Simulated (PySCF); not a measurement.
The cost of calculations on NdH3O3

NdH3O3 has 7 atoms, and is taken here as neutral and with spin multiplicity 1. A run at the CAM-B3LYP level (90 basis functions) took 5.3 s in PySCF, on 2 threads of an Arm Neoverse V1, building on an earlier run.

Neighbour distances: Nd–O 2.11 Å, O–H 0.97 Å. Single points with forces, computed with PySCF 2.14.0. Settings: Nd lcecp-1-SVP with ECP49, O def2-SVP, H def2-SVP (90 functions); density fitting; 3 f electrons in the core, outside the multiplicity; started from an earlier run. Each run used 2 threads of an Arm Neoverse V1.

Method     Energy (hartree)  HOMO–LUMO gap (eV)  Dipole (D)  Wall time
PBE        −261.18268        3.87                1.35        4.3 s
TPSS       −261.43049        4.16                1.44        6.0 s
CAM-B3LYP  −261.29593        8.26                1.57        5.3 s
TPSSh      −261.39490        5.06                1.51        5.7 s

No ratio to PBE is drawn for TPSS, CAM-B3LYP or TPSSh, because of a start from an earlier run.

The CAM-B3LYP run was launched with:
    OMP_NUM_THREADS=2 python run.py

Each time is the wall time of a single run on a host shared with other jobs, which makes it rough. The results hold for the settings shown, and need not be converged.
